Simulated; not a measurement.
The cost of calculations on Cs2I2

Cs2I2 has 4 atoms, and is taken here with a charge of +1 and with spin multiplicity 4, which need not be its ground state. A run at the RPA@PBE/def2-TZVP level (158 basis functions) needed 12 s, on 4 threads of an Arm Neoverse V1, building on an earlier run.

Neighbour distances: I–I 3.11 Å. No bond of normal length joins Cs, Cs and I2, which come within 4.97 Å. Single points, run with an electronic-structure code. Settings: def2-TZVP (158 functions); unrestricted; no search from other starts; core potential; started from an earlier run. Each one ran with 4 threads of an Arm Neoverse V1.

Method     Energy (hartree)  Correlation energy (hartree)  Wall time  Notes
BLYP-D4    −635.40843        –                             11 s
PBE-D4     −635.55658        –                             11 s
B97M-V     −635.55436        –                             62 s
r²SCAN-D4  −635.80214        –                             27 s
HF         −632.89187        –                             9.0 s
B3LYP-D4   −635.77309        –                             18 s
HSE06-D4   −635.57670        –                             17 s
PBE0-D4    −635.57951        –                             16 s
MP2        −634.05350        −1.16161                      9.5 s      8 frozen orbitals
RPA@PBE    −634.40412        −1.56096                      12 s       8 frozen orbitals

No ratio to PBE-D4 is drawn for the higher levels, because of a start from an earlier run.

The RPA@PBE run was launched with:
    dft run in.yaml --threads 4 --pin off --events-out ev --progress --plain --max-ram 3916MiB

Times are wall-clock times, each measured once on a host shared with other jobs, which makes it rough. The times of the program are those of a development build of December 2026. The results hold for the settings shown, and need not be converged.
